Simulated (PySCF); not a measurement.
# What PBE0 and B3LYP cost for C6H9FOSi

C6H9FOSi (SMILES CC#C[Si]1(F)CCCO1) has 18 atoms, and is taken here as neutral and with spin multiplicity 1. A TDDFT calculation at the B3LYP/def2-SVPD level (262 basis functions) needed 57 s in PySCF, on 1 thread of an Arm Neoverse V1. Every run below took under a minute.

Neighbour distances include: Si–F 1.62 Å, Si–O 1.66 Å, Si–C 1.81 to 1.87 Å, C–O 1.42 Å. TDDFT calculation with polarisability, computed with PySCF 2.14.0 (with in-house routines). Settings: def2-SVPD (262 functions); density fitting; continuum solvent, acetone. B3LYP (6 singlets) took 57 s on 1 thread of an Arm Neoverse V1. Result: lowest singlet excitation 5.89 eV, HOMO–LUMO gap 7.37 eV.

The geometry is the same as above. NMR calculation, computed with PySCF 2.14.0 (with in-house routines). Settings: pcSseg-1 (205 functions); density fitting; continuum solvent, acetonitrile. PBE0 took 33 s on 1 thread of an Arm Neoverse V1. Result: mean C shielding 133.3 ppm, mean H shielding 29.04 ppm, HOMO–LUMO gap 7.84 eV.

Times are wall-clock times, each measured once on a host shared with other jobs, which makes it rough. The results hold for the settings shown, and need not be converged.
